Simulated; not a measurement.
# Timings for SrGaSiH: PBE, G₀W₀@PBE and more

The system is a crystal of composition SrGaSiH. A run at the G₀W₀@PBE level (4 atoms, 6×6×4 k mesh) needed 3.3 min, on 2 threads of an Intel Xeon 6975P-C (Granite Rapids). Every run below took under five minutes.

Cell: 4 atoms, space group P3m1, edges of 4.166, 4.166 and 4.979 Å, angles of 90°, 90° and 120°, 18.71 Å³ per atom. Single points, computed with an electronic-structure code. Settings: no spin polarisation.

| Method | Basis | k mesh | Gap (eV) | Pressure (GPa) | Largest force (eV/Å) | Wall time | Hardware | Notes |
| --- | --- | --- | --- | --- | --- | --- | --- | --- |
| PBE | PAW, 420 eV | 12×12×6 | 0.47 | 1.0 | 0.159 | 5.7 s | 2 threads, Intel Xeon 6975P-C (Granite Rapids) | also forces, stress and bands on a path |
| r²SCAN | PAW, 500 eV | 6×6×4 | 0.69 | 0.0 | 0.002 | 3.0 s | 4 threads, Arm Neoverse V1 | also forces and stress |
| HSE06 | PAW, 420 eV | 6×6×4 | 0.95 | 0.3 | 0.077 | 66 s | 2 threads, Intel Xeon 6975P-C (Granite Rapids) | also forces, stress, bands on a path and fields on a grid |
| PBE0 | PAW, 420 eV | 6×6×4 | 1.57 | 0.1 | 0.074 | 65 s | 2 threads, Intel Xeon 6975P-C (Granite Rapids) | also forces, stress and bands on a path |
| G₀W₀@PBE | PAW, 420 eV | 6×6×4 | 0.90 | – | – | 3.3 min | 2 threads, Intel Xeon 6975P-C (Granite Rapids) | 223 empty bands; screening to 120 eV; contour deformation |

No ratio to PBE is drawn for the higher levels, since the runs differ in hardware or settings. The 0.90 eV of G₀W₀@PBE is a quasiparticle gap; its starting point has 0.47 eV.

Starting cell: 4 atoms, space group P3m1, edges of 4.193, 4.193 and 4.982 Å, angles of 90°, 90° and 120°, 18.96 Å³ per atom. Relaxations of cell and atoms, computed with an electronic-structure code. Settings: a 6×6×6 k mesh; no spin polarisation. Each run used 2 threads of an Intel Xeon 6975P-C (Granite Rapids).

| Method | Basis | Relaxed volume (Å³/atom) | Gap (eV) | Wall time |
| --- | --- | --- | --- | --- |
| PBEsol | PAW, 420 eV | 18.02 | 0.26 | 9.5 s |
| r²SCAN | PAW, 500 eV | 18.71 | 0.69 | 20 s |

No ratio is drawn from the two times, since the runs differ in settings.

The G₀W₀@PBE run was launched with `dft run input.yaml --threads 2 --pin off --max-ram 2211MiB --backend cpu --events-out ev --progress --plain --runs-dir out`.

Each time is the wall time of a single run on a host shared with other jobs, which makes it rough. The times of the program are those of a development build of December 2026. Gaps are read on the k mesh, which can miss the band edges. Results belong to these settings; their convergence is not shown here.
